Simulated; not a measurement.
# C2H6AlLiO at 2 levels of theory: results, times and hardware

C2H6AlLiO (SMILES [Li][AlH][O]CC) has 11 atoms, and is taken here as neutral and with spin multiplicity 1. A run at the r²SCAN-D4/def2-SVP level (99 basis functions) finished in 2.2 s, on 2 threads of an Arm Neoverse V1.

Neighbour distances include: Al–O 1.67 Å, Li–Al 2.46 Å, C–O 1.40 Å, C–C 1.53 Å. Single points, run with an electronic-structure code. Hardware for each run: 2 threads of an Arm Neoverse V1.

| Method | Basis | Energy (hartree) | Wall time | Notes |
| --- | --- | --- | --- | --- |
| r²SCAN-D4 | def2-SVP (99 functions) | −404.68006 | 2.2 s | no search from other starts |
| HF | STO-3G (35 functions) | −398.51092 | 0.14 s |  |

No ratio is drawn from the two times, since the runs differ in settings.

The r²SCAN-D4/def2-SVP run was launched with `dft run input.yaml --threads 2 --pin off --max-ram 4350MiB --events-out events.jsonl --progress --plain --runs-dir runs`.

Times are wall-clock times, each measured once on a host shared with other jobs, which makes it rough. The program was a development build of December 2026, and later builds may differ in speed. Unless noted, its times include a search for a lower state from other starts. Results belong to these settings; their convergence is not shown here.
